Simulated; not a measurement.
# Timings for BSiHCl: HF and r²SCAN

BSiHCl (SMILES [SiH]=BCl) has 4 atoms, and is taken here as neutral and with spin multiplicity 2. A run at the r²SCAN-D4/def2-SVP level (55 basis functions) needed 2.4 s, on 2 threads of an Arm Neoverse V1.

Neighbour distances: B–Cl 1.71 Å, B–Si 1.80 Å, Si–H 1.46 Å. Single points, computed with an electronic-structure code. Settings: unrestricted. Each run used 2 threads of an Arm Neoverse V1.

| Method | Basis | Energy (hartree) | Wall time | Notes |
| --- | --- | --- | --- | --- |
| r²SCAN-D4 | def2-SVP (55 functions) | −774.71766 | 2.4 s | no search from other starts |
| HF | STO-3G (24 functions) | −765.00384 | 0.28 s |  |

No cost ratio is given, since the runs differ in settings. ⟨S²⟩ of the unrestricted determinant reaches 1.48, against 0.75 for a pure spin state.

The r²SCAN-D4/def2-SVP run was launched with `dft run input.yaml --threads 2 --pin off --max-ram 4350MiB --events-out events.jsonl --progress --plain --runs-dir runs`.

Times are wall-clock times, each measured once on a host shared with other jobs, which makes it rough. The program was a development build of December 2026, and later builds may differ in speed. Unless noted, its times include a search for a lower state from other starts. Results belong to these settings; their convergence is not shown here.
